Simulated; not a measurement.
The cost of calculations on InGaGeH3Cl

InGaGeH3Cl has 7 atoms, and is taken here as neutral and with spin multiplicity 1. A run at the r²SCAN-D4/def2-SVP level (123 basis functions) needed 2.5 s, on 2 threads of an Intel Xeon Platinum 8488C (Sapphire Rapids). Every run below took under ten seconds.

Neighbour distances: In–Cl 2.76 Å, Ge–Cl 2.17 Å. No bond of normal length joins its 5 pieces, which come within 2.24 Å. Single points, run with an electronic-structure code. Each one ran with 2 threads of an Intel Xeon Platinum 8488C (Sapphire Rapids).

Method     Basis                     Energy (hartree)  HOMO–LUMO gap (eV)  Wall time  Notes
r²SCAN-D4  def2-SVP (123 functions)  −4653.31891       2.06                2.5 s      no search from other starts; core potential
HF         STO-3G (75 functions)     −10091.49192      –                   9.3 s

No cost ratio is given, since the runs differ in settings.

The r²SCAN-D4/def2-SVP run was launched with:
    dft run input.yaml --threads 2 --pin off --max-ram 4350MiB --events-out events.jsonl --progress --plain --runs-dir runs

Times are wall-clock times, each measured once on a shared host, where other jobs can slow it. The program was a development build of December 2026, and later builds may differ in speed. Unless noted, its times include a search for a lower state from other starts. The results hold for the settings shown, and need not be converged.
